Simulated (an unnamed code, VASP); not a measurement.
# The cost of calculations on As3P

The system is a periodic cell of composition As3P. A run at the HSE06 level (16 atoms, 2×2×2 k mesh) took 81 s in the unnamed code, on 4 threads of an AMD EPYC 9R45 (Zen 5).

Cell: 16 atoms, space group P1, edges of 7.086, 7.096 and 7.628 Å, angles of 69.7°, 69.8° and 74.4°, 20.81 Å³ per atom. Single points with bands on a path, computed with the unnamed code. Settings: no spin polarisation. Each one ran with 4 threads of an AMD EPYC 9R45 (Zen 5).

| Method | Basis | k mesh | Gap (eV) | Pressure (GPa) | Largest force (eV/Å) | Wall time | Notes |
| --- | --- | --- | --- | --- | --- | --- | --- |
| PBE-D3(BJ) | PAW, 420 eV | 2×2×2 | none | −0.2 | 0.129 | 3.3 s | also forces and stress |
| r²SCAN | PAW, 500 eV | 6×6×6 | 0.08 | 1.7 | 0.457 | 1.7 min | also forces and stress |
| HSE06 | PAW, 420 eV | 2×2×2 | 0.51 | – | – | 81 s |  |

No ratio to PBE-D3(BJ) is drawn for r²SCAN or HSE06, since the runs differ in settings. HSE06 gives a gap of 0.51 eV where PBE-D3(BJ) gives none.

The cell is the same as above. Single points with forces and stress, run with VASP 6.6.1. Settings: no spin polarisation.

| Method | Basis | k mesh | Gap (eV) | Pressure (GPa) | Largest force (eV/Å) | Hardware | Notes |
| --- | --- | --- | --- | --- | --- | --- | --- |
| PBE-D3(BJ) | PAW (As, P), 500 eV | 2×2×2 | 0.52 | 0.1 | 0.128 | 1 MPI rank, Intel Xeon Platinum 8481C (Sapphire Rapids) | also fields on a grid |
| r²SCAN | PAW (As, P), 550 eV | 6×6×6 | 0.08 | 1.7 | 0.424 | 1 MPI rank, Intel Xeon (Emerald Rapids) |  |
| HSE06 | PAW (As, P), 400 eV | 2×2×2 | 0.51 | 0.0 | 0.525 | 1 MPI rank, Intel Xeon | PRECFOCK = Fast; also fields on a grid |

The HSE06 (unnamed code) run was launched with `dft run input.yaml --threads 4 --pin off --max-ram 10240MiB --backend cpu --events-out ev --progress --plain --runs-dir out`.

Times are wall-clock times, each measured once on a shared host, where other jobs can slow it. The times of the unnamed code are those of a development build of December 2026. Gaps are read on the k mesh, which can miss the band edges. The 2×2×2 mesh is coarse, and a denser one would cost more. Results belong to these settings; their convergence is not shown here.
